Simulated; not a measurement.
# Timings for B7H13: PBE, PBE0 and more

B7H13 has 20 atoms, and is taken here as neutral and with spin multiplicity 3, which need not be its ground state. A run at the PBE0-D4/def2-TZVP level (295 basis functions) took 15 s, on 4 threads of an Arm Neoverse V1. Every run below took under a minute.

Neighbour distances: B–B 1.72 to 1.96 Å, B–H 1.20 to 1.43 Å. Single points, run with an electronic-structure code. Settings: def2-TZVP (295 functions); unrestricted; no search from other starts. Each run used 4 threads of an Arm Neoverse V1.
- PBE-D4 (started from an earlier run): 9.5 s; energy −181.35994 hartree
- r²SCAN-D4 (started from an earlier run): 18 s; energy −181.53862 hartree
- PBE0-D4: 15 s; energy −181.41063 hartree

No ratio to PBE-D4 is drawn for r²SCAN-D4 or PBE0-D4, because of different settings or a start from an earlier run.

The PBE0-D4 run was launched with `dft run in.yaml --threads 4 --pin off --events-out ev --progress --plain --max-ram 4787MiB`.

Times are wall-clock times, each measured once on a host shared with other jobs, which makes it rough. The times of the program are those of a development build of December 2026. Results belong to these settings; their convergence is not shown here.
